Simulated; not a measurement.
# How long does r²SCAN take for US3?

The system is a crystal of composition US3. A run at the r²SCAN+SOC level (8 atoms, 5×7×3 k mesh) took 20 min, on 4 threads of an Arm Neoverse V1.

Cell: 8 atoms, space group P2_1/m, edges of 5.374, 3.960 and 9.032 Å, angles of 90°, 97.3° and 90°, 23.83 Å³ per atom. Single points, computed with an electronic-structure code.

| Method | Basis | k mesh | Gap (eV) | Pressure (GPa) | Largest force (eV/Å) | Wall time | Hardware | Notes |
| --- | --- | --- | --- | --- | --- | --- | --- | --- |
| PBE | PAW, 420 eV | 4×6×3 | none | −2.0 | 0.804 | 2.6 min | 2 threads, Intel Xeon 6975P-C (Granite Rapids) | no spin polarisation; also forces and stress |
| r²SCAN+SOC | fully relativistic PAW, 500 eV | 5×7×3 | none | – | – | 20 min | 4 threads, Arm Neoverse V1 | noncollinear spin; also optical spectra |

No cost ratio is given, since the runs differ in hardware and settings. The forces show that the atoms are well away from equilibrium.

The r²SCAN+SOC run was launched with `dft run input.yaml --threads 4 --pin off --max-ram 10240MiB --backend cpu --events-out ev --progress --plain --runs-dir out`.

Times are wall-clock times, each measured once on a host shared with other jobs, which makes it rough. The times of the program are those of a development build of December 2026. With spin, its times can include a search for a lower state. Some runs may not have reached the lowest state. Results belong to these settings; their convergence is not shown here.
